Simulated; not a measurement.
# Timings for Ge3H: PBE, CCSD(T) and more

Ge3H has 4 atoms, and is taken here as neutral and with spin multiplicity 2. A run at the CCSD(T)/def2-SVP level (101 basis functions) finished in 16 s, on 4 threads of an Arm Neoverse V2, building on an earlier run.

Neighbour distances: Ge–Ge 2.45 to 2.56 Å, Ge–H 1.75 Å. Single points, run with an electronic-structure code. Settings: unrestricted; no search from other starts. Each one ran with 4 threads of an Arm Neoverse V2.

| Method | Basis | Energy (hartree) | Correlation energy (hartree) | Wall time | Notes |
| --- | --- | --- | --- | --- | --- |
| PBE-D4 | def2-TZVP (150 functions) | −6230.66828 | – | 2.2 s | started from an earlier run |
| r²SCAN-D4 | def2-TZVP (150 functions) | −6231.56665 | – | 6.5 s | started from an earlier run |
| HF | STO-3G (55 functions) | −6155.68434 | – | 0.90 s |  |
| r²SCAN0-D4 | def2-TZVP (150 functions) | −6231.50370 | – | 8.5 s | started from an earlier run |
| r²SCANh-D4 | def2-TZVP (150 functions) | −6231.54073 | – | 8.0 s | started from an earlier run |
| ωB97M-V | def2-TZVP (150 functions) | −6231.24210 | – | 18 s | started from an earlier run |
| PBE-QIDH | def2-TZVP (150 functions) | −6229.80520 | – | 8.5 s | 27 frozen orbitals; started from an earlier run |
| MP2 | def2-TZVP (150 functions) | −6227.34658 | −0.70300 | 3.9 s | 27 frozen orbitals; started from an earlier run |
| RPA@PBE | def2-TZVP (150 functions) | −6227.63299 | −1.06022 | 3.4 s | 27 frozen orbitals; started from an earlier run |
| CCSD(T) | def2-SVP (101 functions) | −6226.51999 | −0.67090 | 16 s | 27 frozen orbitals; started from an earlier run |

No ratio to PBE-D4/def2-TZVP is drawn for the higher levels, because of different settings or a start from an earlier run. ⟨S²⟩ of the unrestricted determinant reaches 1.25, against 0.75 for a pure spin state.

The CCSD(T)/def2-SVP run was launched with `dft run in.yaml --threads 4 --pin off --events-out ev --progress --plain --max-ram 3916MiB`.

Each time is the wall time of a single run on a shared host, where other jobs can slow it. The program was a development build of December 2026, and later builds may differ in speed. Results belong to these settings; their convergence is not shown here.
